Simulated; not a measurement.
# Timings for LaAlO3: PBEsol, HSE06 and more

The system is a periodic cell of composition LaAlO3. A run at the HSE06 level (40 atoms, 1×1×1 shifted k mesh) took 34 s, on one NVIDIA H100 GPU and 2 threads of an AMD EPYC 7R13 (Zen 3). Every run below took under a minute.

Cell: 40 atoms, space group Pm-3m, edges of 7.544 Å, angles of 90°, 10.73 Å³ per atom. Single points with forces, populations and analysis of states, run with an electronic-structure code. Settings: a 1×1×1 shifted k mesh; no spin polarisation; symmetry off.

| Method | Basis | Gap (eV) | Wall time | Hardware | Notes |
| --- | --- | --- | --- | --- | --- |
| PBEsol | PAW, 420 eV | 4.25 | 13 s | 2 threads, AMD EPYC 7R13 (Zen 3) | also stress and fields on a grid |
| r²SCAN | PAW, 500 eV | 4.87 | 25 s | 2 threads, AMD EPYC 7R13 (Zen 3) |  |
| HSE06 | PAW, 420 eV | 5.99 | 34 s | 1 × NVIDIA H100 + 2 threads, AMD EPYC 7R13 (Zen 3) | also fields on a grid |

No ratio to PBEsol is drawn for r²SCAN or HSE06, since the runs differ in hardware or settings. From PBEsol to HSE06 the gap goes from 4.25 to 5.99 eV.

The HSE06 run was launched with `dft run in.yaml --threads 2 --pin off --max-ram 19000MiB --runs-dir r --events-out ev --progress --plain --backend cuda --devices 0, --max-vram 18GiB`.

Times are wall-clock times, each measured once on a shared host, where other jobs can slow it. Other jobs may have used the GPU too. The times of the program are those of a development build of December 2026. Gaps are read on the k mesh, which can miss the band edges. The 1×1×1 mesh is coarse, and a denser one would cost more. Results belong to these settings; their convergence is not shown here.
